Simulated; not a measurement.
# How long does CCSD(T) take for C3H3ClN2S?

C3H3ClN2S (SMILES Sc1cn[nH]c1Cl) has 10 atoms, and is taken here as neutral and with spin multiplicity 1. A run at the CCSD(T)/def2-SVP level (121 basis functions) finished in 13 s, on 2 threads of an Intel Xeon Platinum 8488C (Sapphire Rapids). Every run below took under a minute.

Neighbour distances include: C–Cl 1.72 Å, C–S 1.76 Å, N–N 1.34 Å, C–N 1.34 to 1.37 Å. Single points, run with an electronic-structure code. Each run used 2 threads of an Intel Xeon Platinum 8488C (Sapphire Rapids).

| Method | Basis | Energy (hartree) | Correlation energy (hartree) | Wall time | Notes |
| --- | --- | --- | --- | --- | --- |
| MP2 | def2-TZVPP (281 functions) | −1082.58075 | −1.24614 | 9.3 s | 15 frozen orbitals |
| CCSD(T) | def2-SVP (121 functions) | −1081.85033 | −1.06766 | 13 s | 15 frozen orbitals |

No cost ratio is given, since the runs differ in settings.

Another geometry was used too. Neighbour distances include: C–Cl 1.71 Å, C–S 1.75 Å, N–N 1.33 Å, C–N 1.31 to 1.36 Å. Single point, computed with an electronic-structure code. Settings: def2-SVP (121 functions); no search from other starts. r²SCAN-D4 took 1.9 s on 2 threads of an Intel Xeon Platinum 8488C (Sapphire Rapids). Result: energy −1083.37731 hartree, HOMO–LUMO gap 4.75 eV.

The CCSD(T)/def2-SVP run was launched with `dft run input.yaml --threads 2 --pin off --max-ram 5220MiB --events-out events.jsonl --progress --plain --runs-dir runs`.

Times are wall-clock times, each measured once on a shared host, where other jobs can slow it. The times of the program are those of a development build of December 2026. Unless noted, its times include a search for a lower state from other starts. Results belong to these settings; their convergence is not shown here.
